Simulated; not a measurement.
The cost of calculations on ZnTe2

ZnTe2 has 3 atoms, and is taken here with a charge of −1 and with spin multiplicity 2. A run at the PBE0-D4/def2-TZVPD level (169 basis functions) needed 9.5 s, on 4 threads of an Arm Neoverse V1, building on an earlier run.

Neighbour distances: Te–Te 3.03 Å, Zn–Te 2.50 Å. Single points, computed with an electronic-structure code. Settings: def2-TZVPD (169 functions); unrestricted; no search from other starts; core potential; started from an earlier run. Each run used 4 threads of an Arm Neoverse V1.

Method     Energy (hartree)  Wall time
PBE-D4     −2315.29047       4.6 s
r²SCAN-D4  −2315.76191       12 s
PBE0-D4    −2315.34066       9.5 s

No ratio to PBE-D4 is drawn for r²SCAN-D4 or PBE0-D4, because of a start from an earlier run. The highest filled level lies above zero in at least one run, where the extra charge is then held only by the finite basis.

The PBE0-D4 run was launched with:
    dft run in.yaml --threads 4 --pin off --events-out ev --progress --plain --max-ram 3916MiB

Times are wall-clock times, each measured once on a host shared with other jobs, which makes it rough. The program was a development build of December 2026, and later builds may differ in speed. The results hold for the settings shown, and need not be converged.
